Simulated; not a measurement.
# Timings for Si2N2H4: PBE, CCSD(T) and more

Si2N2H4 has 8 atoms, and is taken here as neutral and with spin multiplicity 1. A geometry optimisation at the CCSD(T)/cc-pV(T+d)Z level (194 basis functions) needed 9.2 min, on 8 threads of an Intel Xeon 6975P-C (Granite Rapids). Every run below took under ten minutes.

Neighbour distances at the start: Si–Si 2.47 Å, Si–N 1.77 Å, Si–H 1.44 to 1.46 Å. Geometry optimisations, run with an electronic-structure code. Settings: cc-pV(T+d)Z (194 functions).

| Method | Energy (hartree) | Correlation energy (hartree) | Dipole (D) | Wall time | Hardware | Notes |
| --- | --- | --- | --- | --- | --- | --- |
| PBE | −690.48171 | – | 1.82 | 31 s | 4 threads, AMD EPYC (Zen 3) |  |
| r²SCAN | −690.80145 | – | 1.81 | 16 s | 4 threads, Intel Xeon Platinum 8488C (Sapphire Rapids) |  |
| HF | −689.10391 | – | 1.97 | 43 s | 4 threads, AMD EPYC (Zen 3) |  |
| B3LYP | −690.94884 | – | 1.83 | 14 s | 4 threads, Intel Xeon Platinum 8488C (Sapphire Rapids) |  |
| PBE0 | −690.53413 | – | 1.93 | 16 s | 4 threads, Intel Xeon Platinum 8488C (Sapphire Rapids) |  |
| B2PLYP | −690.59023 | – | – | 2.2 min | 4 threads, Arm Neoverse N1 | 12 frozen orbitals |
| MP2 | −689.75185 | −0.65201 | – | 85 s | 4 threads, Intel Xeon at 2.7 GHz | 12 frozen orbitals |
| CCSD(T) | −689.81099 | −0.71157 | – | 9.2 min | 8 threads, Intel Xeon 6975P-C (Granite Rapids) | 12 frozen orbitals |

No ratio to PBE is drawn for the higher levels, since the runs differ in hardware.

The CCSD(T) run was launched with `dft run input.yaml --threads 8 --pin off --max-ram 20480MiB --backend cpu --events-out ev --progress --plain --runs-dir out`.

Each time is the wall time of a single run on a host shared with other jobs, which makes it rough. The program was a development build of December 2026, and later builds may differ in speed. Unless noted, its times include a search for a lower state from other starts. Results belong to these settings; their convergence is not shown here.
